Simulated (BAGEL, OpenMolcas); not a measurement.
The cost of calculations on SiPH6

SiPH6 has 8 atoms, and is taken here with a charge of +2 and with spin multiplicity 2. A run at the CCSD/def-SVP level (66 basis functions) needed 11 s in OpenMolcas, on 1 thread of an Intel Xeon Platinum 8375C (Ice Lake).

Neighbour distances: Si–P 2.36 Å, P–H 1.38 Å, Si–H 1.46 Å. Single point, computed with OpenMolcas 26.06. Settings: def-SVP (66 functions); restricted open-shell. CCSD (10 frozen orbitals) took 11 s on 1 thread of an Intel Xeon Platinum 8375C (Ice Lake). Result: energy −632.31380 hartree.

The geometry is the same as above. Single point, run with BAGEL 1.2.2. Settings: aug-cc-pVDZ (108 functions); unrestricted; density fitting with qzvpp-jkfit. HF took 2.3 s on 1 thread of an Arm Neoverse V1. Result: energy −632.26673 hartree.

The CCSD/def-SVP run was launched with:
    pymolcas run.input > run.log

Times are wall-clock times, each measured once on a host shared with other jobs, which makes it rough. Results belong to these settings; their convergence is not shown here.
